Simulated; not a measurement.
FeZn31Se32 at 2 levels of theory: results, times and hardware

The system is a supercell of composition FeZn31Se32 with a charge of +1 per cell. A run at the HSE06 level (64 atoms, 1×1×1 shifted k mesh) took 91 s, on one NVIDIA GB200 GPU and 8 threads of an Arm Neoverse V2.

Cell: 64 atoms, edges of 11.267 Å, angles of 90°, 22.35 Å³ per atom. Single point with forces, populations and analysis of states, run with an electronic-structure code. Settings: plane waves to 420 eV with PAW; a 1×1×1 shifted k mesh; spin-polarised; symmetry off. HSE06 took 91 s on one NVIDIA GB200 GPU and 8 threads of an Arm Neoverse V2. Result: largest force 0.252 eV/Å.

At one k point in this cell, the results of HSE06 may be off.

Starting cell: 64 atoms, edges of 11.267 Å, angles of 90°, 22.35 Å³ per atom. Its atoms' positions may differ from those above. Relaxation of the atoms, computed with an electronic-structure code. Further output: populations. Settings: plane waves to 420 eV with PAW; a 1×1×1 shifted k mesh; spin-polarised; symmetry off. PBEsol took 7.7 s on one NVIDIA GB200 GPU and 8 threads of an Arm Neoverse V2. Result: gap 0.42 eV, net moment 5.00 μB.

The HSE06 run was launched with:
    dft run in.yaml --threads 8 --pin off --max-ram 118750MiB --runs-dir r --events-out ev --progress --plain --backend cuda --devices 0, --max-vram 170GiB

Each time is the wall time of a single run on a host shared with other jobs, which makes it rough. Other jobs may have used the GPU too. The program was a development build of December 2026, and later builds may differ in speed. With spin, its times can include a search for a lower state. Gaps lie between the cell's highest filled and lowest empty level on the k mesh. The results hold for the settings shown, and need not be converged.
